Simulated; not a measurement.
# The cost of calculations on GeSi2H4Se

GeSi2H4Se (SMILES [SiH]1=[GeH][SiH2][Se]1) has 8 atoms, and is taken here as neutral and with spin multiplicity 1. A run at the r²SCAN-D4/def2-SVP level (120 basis functions) finished in 2.5 s, on 2 threads of an Arm Neoverse V2. Every run below took under ten seconds.

Neighbour distances: Si–Se 2.23 to 2.44 Å, Ge–Si 2.44 to 2.45 Å, Ge–H 1.59 Å, Si–H 1.47 Å. Single points, run with an electronic-structure code. Each one ran with 2 threads of an Arm Neoverse V2.

| Method | Basis | Energy (hartree) | Wall time | Notes |
| --- | --- | --- | --- | --- |
| r²SCAN-D4 | def2-SVP (120 functions) | −5059.15890 | 2.5 s | no search from other starts |
| HF | STO-3G (58 functions) | −4998.83519 | 0.36 s |  |

No cost ratio is given, since the runs differ in settings.

The r²SCAN-D4/def2-SVP run was launched with `dft run input.yaml --threads 2 --pin off --max-ram 4350MiB --events-out events.jsonl --progress --plain --runs-dir runs`.

Each time is the wall time of a single run on a shared host, where other jobs can slow it. The program was a development build of December 2026, and later builds may differ in speed. Unless noted, its times include a search for a lower state from other starts. Results belong to these settings; their convergence is not shown here.
